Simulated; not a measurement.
# What MP2 and CCSD(T) cost for CHAuBSe

CHAuBSe (SMILES [Se]=[C][BH][Au]) has 5 atoms, and is taken here as neutral and with spin multiplicity 2. A run at the CCSD(T)/def2-SVP level (97 basis functions) took 56 s, on 2 threads of an Arm Neoverse V1. Every run below took under a minute.

Neighbour distances: Au–B 2.02 Å, C–Se 1.69 Å, B–C 1.45 Å, B–H 1.20 Å. Single points, computed with an electronic-structure code. Settings: unrestricted; core potential. Each one ran with 2 threads of an Arm Neoverse V1.
- MP2 (def2-TZVPP, 180 functions; 11 frozen orbitals): 24 s; energy −2598.87041 hartree, correlation energy −1.13976 hartree
- CCSD(T) (def2-SVP, 97 functions; 11 frozen orbitals): 56 s; energy −2598.17583 hartree, correlation energy −0.82105 hartree

No cost ratio is given, since the runs differ in settings.

The CCSD(T)/def2-SVP run was launched with `dft run input.yaml --threads 2 --pin off --max-ram 4350MiB --events-out events.jsonl --progress --plain --runs-dir runs`.

Times are wall-clock times, each measured once on a shared host, where other jobs can slow it. The times of the program are those of a development build of December 2026. Unless noted, its times include a search for a lower state from other starts. Results belong to these settings; their convergence is not shown here.
